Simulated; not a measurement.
# The cost of calculations on PI3

The system is a crystal of composition PI3. A run at the HSE06 level (8 atoms, 3×3×2 k mesh) finished in 2.9 min, on 4 threads of an Arm Neoverse V1.

Cell: 8 atoms, space group P6_3, edges of 7.068, 7.068 and 7.289 Å, angles of 90°, 90° and 120°, 39.42 Å³ per atom. Single points with forces, stress and bands on a path, computed with an electronic-structure code. Settings: no spin polarisation. Hardware for each run: 4 threads of an Arm Neoverse V1.
- PBE (plane waves to 420 eV with PAW; 6×6×4 mesh): 39 s; gap 1.97 eV, pressure 1.3 GPa, largest force 0.145 eV/Å
- r²SCAN (plane waves to 500 eV with PAW; 6×6×4 mesh; also fields on a grid): 36 s; gap 2.23 eV, pressure 0.7 GPa, largest force 0.042 eV/Å
- HSE06 (plane waves to 420 eV with PAW; 3×3×2 mesh): 2.9 min; gap 2.84 eV, pressure 0.4 GPa, largest force 0.279 eV/Å
- PBE0 (plane waves to 420 eV with PAW; 3×3×2 mesh): 3.1 min; gap 3.54 eV, pressure 0.3 GPa, largest force 0.302 eV/Å

No ratio to PBE is drawn for r²SCAN, HSE06 or PBE0, since the runs differ in settings.

Starting cell: 8 atoms, space group P6_3, edges of 7.275, 7.275 and 7.639 Å, angles of 90°, 90° and 120°, 43.76 Å³ per atom. Relaxations of cell and atoms, computed with an electronic-structure code. Settings: a 6×6×4 k mesh; no spin polarisation. Each one ran with 4 threads of an Arm Neoverse V1.
- PBE-D3(BJ) (plane waves to 420 eV with PAW): 82 s; relaxed volume 37.90 Å³/atom, gap 1.88 eV
- r²SCAN (plane waves to 500 eV with PAW): 1.9 min; relaxed volume 43.75 Å³/atom, gap 2.40 eV

No cost ratio is given, since the runs differ in settings.

The HSE06 run was launched with `dft run input.yaml --threads 4 --pin off --max-ram 5529MiB --backend cpu --events-out ev --progress --plain --runs-dir out`.

Each time is the wall time of a single run on a host shared with other jobs, which makes it rough. The program was a development build of December 2026, and later builds may differ in speed. Gaps are read on the k mesh, which can miss the band edges. The results hold for the settings shown, and need not be converged.
